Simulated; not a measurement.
What r²SCAN and CCSD(T) cost for C2H7B3FN3

C2H7B3FN3 (SMILES C=CN1BNB(F)NB1) has 16 atoms, and is taken here as neutral and with spin multiplicity 1. A run at the CCSD(T)/def2-SVP level (161 basis functions) finished in 2.2 min, on 2 threads of an Arm Neoverse V1. Every run below took under five minutes.

Neighbour distances include: B–F 1.34 Å, C–N 1.42 Å, C–C 1.34 Å, B–N 1.42 to 1.45 Å. Single points, computed with an electronic-structure code. Each one ran with 2 threads of an Arm Neoverse V1.

Method   Basis                       Energy (hartree)  Correlation energy (hartree)  Wall time  Notes
MP2      def2-TZVPP (377 functions)  −418.58001        −1.45721                      25 s       9 frozen orbitals
CCSD(T)  def2-SVP (161 functions)    −417.91865        −1.27196                      2.2 min    9 frozen orbitals

No cost ratio is given, since the runs differ in settings.

Another geometry was used too. Neighbour distances include: B–F 1.34 Å, C–N 1.40 Å, C–C 1.33 Å, B–N 1.41 to 1.43 Å. Single point, run with an electronic-structure code. Settings: def2-SVP (161 functions); no search from other starts. r²SCAN-D4 took 4.5 s on 2 threads of an Arm Neoverse V1. Result: energy −418.82446 hartree, HOMO–LUMO gap 4.94 eV.

The CCSD(T)/def2-SVP run was launched with:
    dft run input.yaml --threads 2 --pin off --max-ram 5220MiB --events-out events.jsonl --progress --plain --runs-dir runs

Each time is the wall time of a single run on a shared host, where other jobs can slow it. The program was a development build of December 2026, and later builds may differ in speed. Unless noted, its times include a search for a lower state from other starts. The results hold for the settings shown, and need not be converged.
